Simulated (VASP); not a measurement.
How long does r²SCAN take for Zr4As8?

The system is a disordered cell of composition Zr4As8. A run at the r²SCAN level (12 atoms, 3×3×3 shifted k mesh) needed 8.1 min in VASP, with 1 MPI rank on an AMD EPYC 7R13 (Zen 3). Every run below took under ten minutes.

Cell: 12 atoms, edges of 5.674, 6.482 and 6.397 Å, angles of 96.4°, 87° and 92.2°, 19.45 Å³ per atom. Single point with forces and stress, run with VASP 6.6.1. Settings: plane waves to 520 eV with PAW (As, Zr_sv); a 3×2×3 k mesh; no spin polarisation. LDA took 3.1 min with 1 MPI rank on an Intel Xeon 6975P-C (Granite Rapids). Result: no gap, pressure 3.5 GPa, largest force 2.264 eV/Å.

The forces show that the atoms are well away from equilibrium. A busy host probably lengthened the run of LDA.

Another structure of this composition: 12 atoms, edges of 6.039, 6.734 and 5.910 Å, angles of 78°, 86.5° and 89.3°, 19.55 Å³ per atom. Single point with forces and stress, computed with VASP 6.6.1. Settings: plane waves to 440 eV with PAW (As, Zr_sv); a 3×3×3 shifted k mesh; no spin polarisation. r²SCAN took 8.1 min with 1 MPI rank on an AMD EPYC 7R13 (Zen 3). Result: no gap, pressure 10.5 GPa, largest force 3.800 eV/Å.

The forces show that the atoms are well away from equilibrium. The time of r²SCAN includes a first step with PBE, which took 2.3 min. A busy host probably lengthened the run of r²SCAN.

Each step of the r²SCAN run was launched with:
    mpirun -np 1 vasp_std > vasp.out

Times are wall-clock times, each measured once on a shared host, where other jobs can slow it. The 3×2×3 mesh is coarse, and a denser one would cost more. The results hold for the settings shown, and need not be converged.
